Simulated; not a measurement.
# What PBE and CCSD(T) cost for C3H6CuNS

C3H6CuNS has 12 atoms, and is taken here with a charge of +1 and with spin multiplicity 2. A run at the CCSD(T)/def2-SVP level (135 basis functions) finished in 2.1 min, on 4 threads of an Arm Neoverse V1, building on an earlier run. Every run below took under five minutes.

Neighbour distances include: Cu–S 2.23 Å, Cu–C 1.86 Å, C–S 1.81 Å, C–N 1.16 Å. Single points, computed with an electronic-structure code. Settings: unrestricted; no search from other starts. Hardware for each run: 4 threads of an Arm Neoverse V1.

| Method | Basis | Energy (hartree) | Correlation energy (hartree) | Wall time | Notes |
| --- | --- | --- | --- | --- | --- |
| PBE-D4 | def2-TZVP (242 functions) | −2210.54798 | – | 8.0 s | started from an earlier run |
| PBE0-D4 | def2-TZVP (242 functions) | −2210.57550 | – | 33 s |  |
| CCSD(T) | def2-SVP (135 functions) | −2208.28710 | −1.00735 | 2.1 min | 18 frozen orbitals; started from an earlier run |

No ratio to PBE-D4/def2-TZVP is drawn for PBE0-D4/def2-TZVP or CCSD(T)/def2-SVP, since the runs differ in settings.

The CCSD(T)/def2-SVP run was launched with `dft run in.yaml --threads 4 --pin off --events-out ev --progress --plain --max-ram 4787MiB`.

Each time is the wall time of a single run on a host shared with other jobs, which makes it rough. The program was a development build of December 2026, and later builds may differ in speed. Results belong to these settings; their convergence is not shown here.
